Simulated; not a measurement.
# What r²SCAN and CCSD(T) cost for C4H7NSi2

C4H7NSi2 (SMILES N#CC[SiH2]C#C[SiH3]) has 14 atoms, and is taken here as neutral and with spin multiplicity 1. A run at the CCSD(T)/def2-SVP level (141 basis functions) needed 5.4 s, on 4 threads of an AMD EPYC 9R45 (Zen 5). Every run below took under ten seconds.

Neighbour distances include: Si–C 1.83 to 1.91 Å, C–N 1.16 Å, C–C 1.22 to 1.45 Å, Si–H 1.49 Å. Single points, run with an electronic-structure code. Each run used 4 threads of an AMD EPYC 9R45 (Zen 5).
- MP2 (def2-TZVPP, 337 functions; 15 frozen orbitals): 2.9 s; energy −788.97173 hartree, correlation energy −1.04577 hartree
- CCSD(T) (def2-SVP, 141 functions; 15 frozen orbitals): 5.4 s; energy −788.43447 hartree, correlation energy −0.95459 hartree

No cost ratio is given, since the runs differ in settings.

Another geometry was used too. Neighbour distances include: Si–C 1.85 to 1.93 Å, C–N 1.15 Å, C–C 1.21 to 1.43 Å, Si–H 1.46 Å. Single point, computed with an electronic-structure code. Settings: def2-SVP (141 functions); no search from other starts. r²SCAN-D4 took 0.52 s on 4 threads of an AMD EPYC 9R45 (Zen 5). Result: energy −789.78465 hartree.

The CCSD(T)/def2-SVP run was launched with `dft run input.yaml --threads 4 --pin off --max-ram 7830MiB --events-out events.jsonl --progress --plain --runs-dir runs`.

Times are wall-clock times, each measured once on a shared host, where other jobs can slow it. The program was a development build of December 2026, and later builds may differ in speed. Unless noted, its times include a search for a lower state from other starts. The results hold for the settings shown, and need not be converged.
